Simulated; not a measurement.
# InSi2HF2: results and run times by method

InSi2HF2 has 6 atoms, and is taken here as neutral and with spin multiplicity 1. A run at the r²SCAN-D4/def2-SVP level (95 basis functions) needed 1.6 s, on 1 thread of an Intel Xeon 6975P-C (Granite Rapids). Every run below took under ten seconds.

Neighbour distances: In–Si 2.89 Å, Si–Si 2.43 Å, Si–F 1.64 Å. No bond of normal length joins InSi2F2 and H, which come within 2.24 Å. Single points, run with an electronic-structure code. Hardware for each run: 1 thread of an Intel Xeon 6975P-C (Granite Rapids).

| Method | Basis | Energy (hartree) | HOMO–LUMO gap (eV) | Wall time | Notes |
| --- | --- | --- | --- | --- | --- |
| r²SCAN-D4 | def2-SVP (95 functions) | −968.98705 | 0.69 | 1.6 s | no search from other starts; core potential |
| HF | STO-3G (56 functions) | −6450.54586 | – | 0.64 s |  |

No cost ratio is given, since the runs differ in settings.

The r²SCAN-D4/def2-SVP run was launched with `dft run input.yaml --threads 1 --pin off --max-ram 2610MiB --events-out events.jsonl --progress --plain --runs-dir runs`.

Each time is the wall time of a single run on a host shared with other jobs, which makes it rough. The program was a development build of December 2026, and later builds may differ in speed. Unless noted, its times include a search for a lower state from other starts. Results belong to these settings; their convergence is not shown here.
